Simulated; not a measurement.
# The cost of calculations on WH4OCl4

WH4OCl4 has 10 atoms, and is taken here as neutral and with spin multiplicity 1. A geometry optimisation at the B3LYP/def2-SVP level (138 basis functions) took 2.7 min, on 4 threads of an Intel Xeon Platinum 8259CL (Cascade Lake).

Neighbour distances at the start include: W–Cl 2.31 to 2.38 Å, W–O 1.92 Å, W–H 1.67 Å, O–H 0.97 Å. No bond of normal length joins WH2OCl4 and H2, which come within 2.22 Å. Geometry optimisation, computed with an electronic-structure code. Settings: def2-SVP (138 functions); core potential. B3LYP took 2.7 min on 4 threads of an Intel Xeon Platinum 8259CL (Cascade Lake). Result: energy −1985.10064 hartree, dipole 2.73 D.

Neighbour distances at the start include: W–Cl 2.31 to 2.37 Å, W–O 1.93 Å, W–H 1.68 Å, O–H 0.98 Å. No bond of normal length joins WH2OCl4 and H2, which come within 2.22 Å. Geometry optimisation, run with an electronic-structure code. Settings: def2-SVP (138 functions); core potential. PBE took 37 s on 4 threads of an Arm Neoverse V2. Result: energy −1984.24095 hartree, dipole 2.09 D.

The B3LYP run was launched with `dft run input.yaml --threads 4 --pin off --max-ram 5120MiB --backend cpu --events-out ev --progress --plain --runs-dir out`.

Times are wall-clock times, each measured once on a shared host, where other jobs can slow it. The program was a development build of December 2026, and later builds may differ in speed. Unless noted, its times include a search for a lower state from other starts. Results belong to these settings; their convergence is not shown here.
